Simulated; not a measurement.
Timings for InH2OCl2: r²SCAN and B3LYP

InH2OCl2 has 6 atoms, and is taken here as neutral and with spin multiplicity 2. A geometry optimisation at the B3LYP/def2-SVP level (86 basis functions) finished in 40 s, on 2 threads of an Arm Neoverse V1. Every run below took under a minute.

Neighbour distances at the start: In–Cl 2.34 to 2.42 Å, In–O 2.00 Å, O–H 0.97 Å. No bond of normal length joins InHOCl2 and H, which come within 2.58 Å. Geometry optimisation, run with an electronic-structure code. Settings: def2-SVP (86 functions); unrestricted; core potential. B3LYP took 40 s on 2 threads of an Arm Neoverse V1. Result: energy −1186.70807 hartree, dipole 1.61 D.

Neighbour distances at the start: In–Cl 2.32 to 2.41 Å, In–O 1.99 Å, O–H 0.97 Å. No bond of normal length joins InHOCl2 and H, which come within 2.57 Å. Geometry optimisation, computed with an electronic-structure code. Settings: def2-SVP (86 functions); unrestricted; core potential. r²SCAN-D4 took 9.7 s on 4 threads of an Intel Xeon at 2.8 GHz (Skylake/Cascade Lake). Result: energy −1186.59666 hartree, dipole 1.66 D.

The B3LYP run was launched with:
    dft run input.yaml --threads 2 --pin off --max-ram 3072MiB --backend cpu --events-out ev --progress --plain --runs-dir out

Each time is the wall time of a single run on a host shared with other jobs, which makes it rough. The program was a development build of December 2026, and later builds may differ in speed. Unless noted, its times include a search for a lower state from other starts. The results hold for the settings shown, and need not be converged.
